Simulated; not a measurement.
# How long does HSE06 take for GdCu2Si2?

The system is a crystal of composition GdCu2Si2. A run at the HSE06 level (5 atoms, 8×8×8 k mesh) finished in 6.2 min, on 4 threads of an Intel Xeon Platinum 8488C (Sapphire Rapids), building on an earlier run. Every run below took under ten minutes.

Cell: 5 atoms, space group I4/mmm, edges of 5.738 Å, angles of 139.1°, 139.1° and 59.3°, 16.07 Å³ per atom. Single points with forces, stress and populations, run with an electronic-structure code. Settings: plane waves to 420 eV with PAW; spin-polarised. Hardware for each run: 4 threads of an Intel Xeon Platinum 8488C (Sapphire Rapids).

| Method | k mesh | Gap (eV) | Pressure (GPa) | Largest force (eV/Å) | Net moment (μB) | Wall time | Notes |
| --- | --- | --- | --- | --- | --- | --- | --- |
| PBE+U | 6×6×6 | none | −0.1 | 0.131 | 7.06 | 5.4 s | U = 6 eV on Gd |
| HSE06 | 8×8×8 | none | −0.6 | 0.169 | 7.18 | 6.2 min | started from an earlier run; also fields on a grid |

No cost ratio is given, since the runs differ in settings.

Starting cell: 5 atoms, space group I4/mmm, edges of 5.734 Å, angles of 139°, 139° and 59.3°, 16.06 Å³ per atom. Relaxation at fixed volume, computed with an electronic-structure code. Further output: populations. Settings: plane waves to 500 eV with PAW; a 10×10×10 k mesh; spin-polarised. r²SCAN took 1.8 min on 4 threads of an Arm Neoverse V2. Result: no gap, net moment 7.06 μB.

The HSE06 run was launched with `dft run input.yaml --threads 4 --pin off --max-ram 8192MiB --backend cpu --events-out ev --progress --plain --runs-dir out`.

Times are wall-clock times, each measured once on a shared host, where other jobs can slow it. The times of the program are those of a development build of December 2026. With spin, its times can include a search for a lower state. Results belong to these settings; their convergence is not shown here.
